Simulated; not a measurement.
# Timings for LaBiSe3: PBE and r²SCAN

The system is a crystal of composition LaBiSe3. A run at the r²SCAN level (10 atoms, 6×6×6 k mesh) finished in 2.1 min, on 1 thread of an Intel Xeon Platinum 8488C (Sapphire Rapids). Every run below took under ten minutes.

Cell: 10 atoms, space group R3c, edges of 7.940 Å, angles of 56.9°, 32.89 Å³ per atom. Single points with forces and stress, run with an electronic-structure code. Settings: a 6×6×6 k mesh; no spin polarisation. Each one ran with 1 thread of an Intel Xeon Platinum 8488C (Sapphire Rapids).

| Method | Basis | Gap (eV) | Pressure (GPa) | Largest force (eV/Å) | Wall time | Notes |
| --- | --- | --- | --- | --- | --- | --- |
| PBE | PAW, 420 eV | 1.46 | 0.0 | 0.006 | 4.8 min | also DOS, populations and fields on a grid |
| r²SCAN | PAW, 500 eV | 1.66 | −0.7 | 0.057 | 2.1 min |  |

No ratio is drawn from the two times, since the runs differ in settings.

The r²SCAN run was launched with `dft run input.yaml --threads 1 --pin off --max-ram 2560MiB --backend cpu --events-out ev --progress --plain --runs-dir out`.

Each time is the wall time of a single run on a shared host, where other jobs can slow it. The times of the program are those of a development build of December 2026. Gaps are read on the k mesh, which can miss the band edges. The results hold for the settings shown, and need not be converged.
